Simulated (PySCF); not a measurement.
# The cost of calculations on C8H8

C8H8 (SMILES C=CC#CC=C1CC1) has 16 atoms, and is taken here as neutral and with spin multiplicity 1. An NMR calculation at the PBE0/pcSseg-1 level (176 basis functions) finished in 27 s in PySCF, on 1 thread of an Arm Neoverse V2. Every run below took under a minute.

Neighbour distances: C–C 1.21 to 1.52 Å, C–H 1.08 Å. NMR calculations with field gradients and a triplet excitation, run with PySCF 2.14.0 (with in-house routines). Settings: pcSseg-1 (176 functions); density fitting. Each one ran with 1 thread of an Arm Neoverse V2.

| Method | Mean C shielding (ppm) | Mean H shielding (ppm) | HOMO–LUMO gap (eV) | Wall time | Notes |
| --- | --- | --- | --- | --- | --- |
| PBE0 | 95.8 | 28.00 | 4.96 | 27 s |  |
| X3LYP | 91.1 | 27.96 | 4.77 | 20 s | continuum solvent, dimethylsulfoxide |

No cost ratio is given, since the runs differ in settings.

Times are wall-clock times, each measured once on a shared host, where other jobs can slow it. The results hold for the settings shown, and need not be converged.
